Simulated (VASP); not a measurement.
# Timings for SnO2: PBE and r²SCAN

The system is a periodic cell of composition SnO2. A run at the r²SCAN level (6 atoms, 2×2×3 k mesh) took 84 s in VASP, with 1 MPI rank on an AMD EPYC (Zen 5).

Cell: 6 atoms, edges of 4.740, 4.740 and 3.190 Å, angles of 90°, 11.95 Å³ per atom. Single points with forces and stress, run with VASP 6.6.1. Settings: a 2×2×3 k mesh; no spin polarisation.

| Method | Basis | Gap (eV) | Pressure (GPa) | Largest force (eV/Å) | Wall time | Hardware | Notes |
| --- | --- | --- | --- | --- | --- | --- | --- |
| PBE | PAW (O, Sn_d), 600 eV | 1.20 | 10.4 | 0.267 | 20 s | 1 MPI rank, Intel Xeon |  |
| r²SCAN | PAW (O, Sn_d), 660 eV | 1.92 | 3.2 | 0.292 | 84 s | 1 MPI rank, AMD EPYC (Zen 5) | also fields on a grid |

No ratio is drawn from the two times, since the runs differ in hardware and settings. The time of r²SCAN includes a first step with PBE, which took 17 s.

Each step of the r²SCAN run was launched with `mpirun -np 1 vasp_std > vasp.out`.

Times are wall-clock times, each measured once on a shared host, where other jobs can slow it. Gaps are read on the k mesh, which can miss the band edges. The results hold for the settings shown, and need not be converged.
